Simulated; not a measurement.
# What PBE and MP2 cost for Ge4Te3

Ge4Te3 has 7 atoms, and is taken here as neutral and with spin multiplicity 1. A run at the MP2/def2-SVP level (206 basis functions) needed 26 s, on 4 threads of an Intel Xeon at 2.5 GHz, building on an earlier run. Every run below took under five minutes.

Neighbour distances: Ge–Te 2.52 to 2.80 Å, Ge–Ge 2.58 to 2.63 Å. Single points, computed with an electronic-structure code. Settings: no search from other starts; core potential; started from an earlier run. Each run used 4 threads of an Intel Xeon at 2.5 GHz.
- PBE-D4 (def2-TZVP, 342 functions; also forces): 21 s; energy −9111.09158 hartree, HOMO–LUMO gap 1.35 eV, dipole 0.99 D
- revPBE-D4 (def2-TZVP, 342 functions): 16 s; energy −9111.86240 hartree, HOMO–LUMO gap 1.37 eV
- r²SCAN-D4 (def2-TZVP, 342 functions): 32 s; energy −9112.59788 hartree, HOMO–LUMO gap 1.51 eV
- PBE0-D4 (def2-TZVP, 342 functions): 66 s; energy −9111.32591 hartree, HOMO–LUMO gap 2.67 eV
- MP2 (def2-SVP, 206 functions; 48 frozen orbitals): 26 s; energy −9102.77632 hartree, correlation energy −1.23811 hartree

No ratio to PBE-D4/def2-TZVP is drawn for r²SCAN-D4/def2-TZVP, PBE0-D4/def2-TZVP or MP2/def2-SVP, since the runs differ in settings.

The MP2/def2-SVP run was launched with `dft run in.yaml --threads 4 --pin off --events-out ev --progress --plain --max-ram 4787MiB`.

Each time is the wall time of a single run on a shared host, where other jobs can slow it. The program was a development build of December 2026, and later builds may differ in speed. Results belong to these settings; their convergence is not shown here.
